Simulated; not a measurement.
# C4H4Mg at 3 levels of theory: results, times and hardware

C4H4Mg has 9 atoms, and is taken here as neutral and with spin multiplicity 1. A run at the CCSD(T)/def2-SVP level (94 basis functions) needed 29 s, on 1 thread of an Intel Xeon at 2.5 GHz (Skylake/Cascade Lake). Every run below took under a minute.

Neighbour distances: Mg–C 2.08 to 2.36 Å, C–C 1.35 to 1.48 Å, C–H 1.10 to 1.12 Å. Single points, computed with an electronic-structure code. Each one ran with 1 thread of an Intel Xeon at 2.5 GHz (Skylake/Cascade Lake).

| Method | Basis | Energy (hartree) | Correlation energy (hartree) | Wall time | Notes |
| --- | --- | --- | --- | --- | --- |
| MP2 | def2-TZVPP (212 functions) | −354.18127 | −0.84270 | 20 s | 5 frozen orbitals |
| CCSD(T) | def2-SVP (94 functions) | −353.72436 | −0.63113 | 29 s | 5 frozen orbitals |

No cost ratio is given, since the runs differ in settings.

Another geometry was used too. Neighbour distances: Mg–C 2.08 to 2.40 Å, C–C 1.33 to 1.46 Å, C–H 1.08 to 1.09 Å. Single point, run with an electronic-structure code. Settings: def2-SVP (94 functions); no search from other starts. r²SCAN-D4 took 6.9 s on 1 thread of an Intel Xeon at 2.5 GHz (Skylake/Cascade Lake). Result: energy −354.48773 hartree.

The CCSD(T)/def2-SVP run was launched with `dft run input.yaml --threads 1 --pin off --max-ram 2610MiB --events-out events.jsonl --progress --plain --runs-dir runs`.

Each time is the wall time of a single run on a shared host, where other jobs can slow it. The program was a development build of December 2026, and later builds may differ in speed. Unless noted, its times include a search for a lower state from other starts. The results hold for the settings shown, and need not be converged.
